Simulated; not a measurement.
# The cost of calculations on Mg16CO16

The system is a supercell of composition Mg16CO16. A run at the HSE06 level (33 atoms, 1×1×1 shifted k mesh) finished in 63 s, on 8 threads of an Intel Xeon Platinum 8259CL (Cascade Lake), building on an earlier run.

Cell: 33 atoms, edges of 7.369 Å, angles of 109.5°, 9.33 Å³ per atom. Single points with forces, run with an electronic-structure code. Settings: a 1×1×1 shifted k mesh; spin-polarised; total moment held. Hardware for each run: 8 threads of an Intel Xeon Platinum 8259CL (Cascade Lake).

| Method | Basis | Gap (eV) | Largest force (eV/Å) | Net moment (μB) | Wall time | Notes |
| --- | --- | --- | --- | --- | --- | --- |
| PBE | PAW (an earlier set), 550 eV | 1.65 | 0.003 | 2.00 | 5.1 s |  |
| r²SCAN | PAW (an earlier set), 500 eV | 2.49 | 0.237 | 2.00 | 7.5 s |  |
| HSE06 | PAW (an earlier set), 420 eV | 3.54 | 0.771 | 2.00 | 63 s | started from an earlier run; also populations, field gradients and analysis of states |

No ratio to PBE is drawn for r²SCAN or HSE06, since the runs differ in settings.

The HSE06 run was launched with `dft run input.yaml --threads 8 --pin off --max-ram 19783MiB --backend cpu --events-out ev --progress --plain --runs-dir out`.

Times are wall-clock times, each measured once on a host shared with other jobs, which makes it rough. The times of the program are those of a development build of December 2026. With spin, its times can include a search for a lower state. Gaps lie between the cell's highest filled and lowest empty level on the k mesh. The 1×1×1 mesh is coarse, and a denser one would cost more. The results hold for the settings shown, and need not be converged.
